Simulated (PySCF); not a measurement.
# The cost of calculations on C7H4F2O

C7H4F2O (SMILES C#CC(=O)CC#CC(F)F) has 14 atoms, and is taken here as neutral and with spin multiplicity 1. An NMR calculation at the PBE0/pcSseg-1 level (190 basis functions) finished in 29 s in PySCF, on 1 thread of an Arm Neoverse V1.

Neighbour distances: C–F 1.36 Å, C–O 1.20 Å, C–C 1.20 to 1.53 Å, C–H 1.05 to 1.10 Å. NMR calculations, run with PySCF 2.14.0 (with in-house routines). Settings: density fitting.

| Method | Basis | Mean C shielding (ppm) | Mean H shielding (ppm) | HOMO–LUMO gap (eV) | Wall time | Hardware | Notes |
| --- | --- | --- | --- | --- | --- | --- | --- |
| OPBE | ANO-RCC-VDZP (160 functions) | 98.3 | 27.05 | 3.51 | 1.7 min | 1 thread, Arm Neoverse V2 |  |
| PW91 | def2-SVPD (241 functions) | 100.1 | 27.36 | 3.47 | 41 s | 1 thread, Arm Neoverse V2 |  |
| PBE0 | pcSseg-1 (190 functions) | 89.5 | 27.49 | 6.10 | 29 s | 1 thread, Arm Neoverse V1 | also field gradients |

No ratio to OPBE/ANO-RCC-VDZP is drawn for PBE0/pcSseg-1, since the runs differ in hardware and settings.

Each time is the wall time of a single run on a host shared with other jobs, which makes it rough. Results belong to these settings; their convergence is not shown here.
